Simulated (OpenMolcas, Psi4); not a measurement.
# What PBE and CCSD(T) cost for C3H7B

C3H7B has 11 atoms, and is taken here with a charge of +1 and with spin multiplicity 2. A run at the CCSD(T)/6-31G* level (70 basis functions) finished in 96 s in Psi4, on 1 thread of an Intel Xeon Platinum 8259CL (Cascade Lake).

Neighbour distances: C–C 1.34 Å, B–C 1.54 to 1.56 Å, C–H 1.09 to 1.10 Å, B–H 1.20 Å. Single points, run with Psi4 1.11. Settings: 6-31G* (70 functions); unrestricted.

| Method | Energy (hartree) | Correlation energy (hartree) | Wall time | Hardware | Notes |
| --- | --- | --- | --- | --- | --- |
| BLYP | −142.89011 | – | 77 s | 1 thread, Intel Xeon Platinum 8259CL (Cascade Lake) |  |
| PBE | −142.75293 | – | 1.9 min | 1 thread, Intel Xeon Platinum 8259CL (Cascade Lake) | also forces |
| M06-L | −142.94721 | – | 2.8 min | 1 thread, Intel Xeon Platinum 8259CL (Cascade Lake) |  |
| r²SCAN | −142.86733 | – | 2.8 min | 1 thread, Intel Xeon Platinum 8259CL (Cascade Lake) |  |
| HF | −141.94562 | – | 6.9 s | 1 thread, Intel Xeon Platinum 8259CL (Cascade Lake) | also forces |
| HSE06 | −142.79190 | – | 99 s | 1 thread, Intel Xeon Platinum 8488C (Sapphire Rapids) | also forces |
| PBE0 | −142.77841 | – | 65 s | 1 thread, Intel Xeon Platinum 8259CL (Cascade Lake) | also forces |
| ωB97M-V | −142.85244 | – | 15 min | 1 thread, Intel Xeon Platinum 8259CL (Cascade Lake) |  |
| DSD-PBEP86 | −142.57347 | – | 48 s | 1 thread, Intel Xeon Platinum 8488C (Sapphire Rapids) | 4 frozen orbitals; density fitting for correlation |
| MP2 | −142.37606 | −0.43044 | 9.0 s | 1 thread, Intel Xeon Platinum 8259CL (Cascade Lake) | 4 frozen orbitals |
| MP3 | −142.41744 | −0.47182 | 7.2 s | 1 thread, Intel Xeon Platinum 8488C (Sapphire Rapids) | 4 frozen orbitals |
| CCSD(T) | −142.45314 | −0.50752 | 96 s | 1 thread, Intel Xeon Platinum 8259CL (Cascade Lake) | 4 frozen orbitals |

On like hardware and at like settings, r²SCAN took about 2.2 times as long as BLYP, and ωB97M-V about 11 times. No ratio to BLYP is drawn for some of the others, since the runs differ in hardware or settings. MP2 gives 85 % of the correlation energy of CCSD(T). The T1 diagnostic reaches 0.069, so coupled cluster is less dependable here than usual. A busy host probably lengthened the run of MP2.

The geometry is the same as above. Single points, run with OpenMolcas 26.06. Settings: 6-31G* (70 functions). Hardware for each run: 1 thread of an Intel Xeon Platinum 8259CL (Cascade Lake).

| Method | Energy (hartree) | Notes |
| --- | --- | --- |
| PBE | −142.75293 | unrestricted |
| r²SCAN | −142.86731 | unrestricted |
| HF | −142.01159 | unrestricted |
| PBE0 | −142.77841 | unrestricted |
| CCSD(T) | −142.47735 | 4 frozen orbitals; restricted open-shell |

The CCSD(T) (Psi4) run was launched with `psi4 --qcschema input.json -n 1 --memory 2200MB`.

Times are wall-clock times, each measured once on a shared host, where other jobs can slow it. The results hold for the settings shown, and need not be converged.
